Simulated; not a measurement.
How long does CCSD(T) take for C2H10AlNSi?

C2H10AlNSi (SMILES [CH3][AlH][NH][SiH2]C) has 15 atoms, and is taken here as neutral and with spin multiplicity 1. A run at the CCSD(T)/def2-TZVPP level (317 basis functions) finished in 3.5 min, on 4 threads of an Intel Xeon 6975P-C (Granite Rapids). Every run below took under five minutes.

Neighbour distances include: Si–N 1.73 Å, Al–N 1.79 Å, Si–C 1.87 Å, Al–C 1.95 Å. Single points, computed with an electronic-structure code. Hardware for each run: 4 threads of an Intel Xeon 6975P-C (Granite Rapids).

Method        Basis                       Energy (hartree)  Correlation energy (hartree)  HOMO–LUMO gap (eV)  Dipole (D)  Wall time  Notes
BLYP-D4       def2-TZVPP (317 functions)  −668.99807        –                             4.99                –           1.6 s
revPBE-D4     def2-TZVPP (317 functions)  −668.91958        –                             5.05                –           1.6 s
B97M-V        def2-TZVPP (317 functions)  −668.91926        –                             5.50                –           5.5 s
r²SCAN-D4     def2-TZVPP (317 functions)  −668.91822        –                             5.63                1.61        3.1 s      also forces
CAM-B3LYP-D4  def2-TZVPP (317 functions)  −669.00176        –                             9.33                –           2.9 s
HSE06-D4      def2-TZVPP (317 functions)  −668.63220        –                             6.28                –           2.6 s
PBE0-D4       def2-TZVPP (317 functions)  −668.65408        –                             7.04                –           2.5 s
B2PLYP        def2-TZVPP (317 functions)  −668.69093        –                             –                   –           4.2 s      13 frozen orbitals
MP2           def2-QZVPP (611 functions)  −667.86754        −0.83051                      –                   –           21 s       13 frozen orbitals
RPA@PBE       def2-TZVPP (317 functions)  −668.31607        −1.36123                      –                   –           4.4 s      13 frozen orbitals
CCSD(T)       def2-TZVPP (317 functions)  −667.88357        −0.86997                      –                   –           3.5 min    13 frozen orbitals

With matching settings and hardware, B2PLYP/def2-TZVPP took about 2.7 times as long as BLYP-D4/def2-TZVPP, RPA@PBE/def2-TZVPP about 2.8 times and CCSD(T)/def2-TZVPP about 130 times. No ratio to BLYP-D4/def2-TZVPP is drawn for r²SCAN-D4/def2-TZVPP or MP2/def2-QZVPP, since the runs differ in settings.

Each time is the wall time of a single run on a host shared with other jobs, which makes it rough. The times of the program are those of a development build of December 2026. Unless noted, its times include a search for a lower state from other starts. The results hold for the settings shown, and need not be converged.
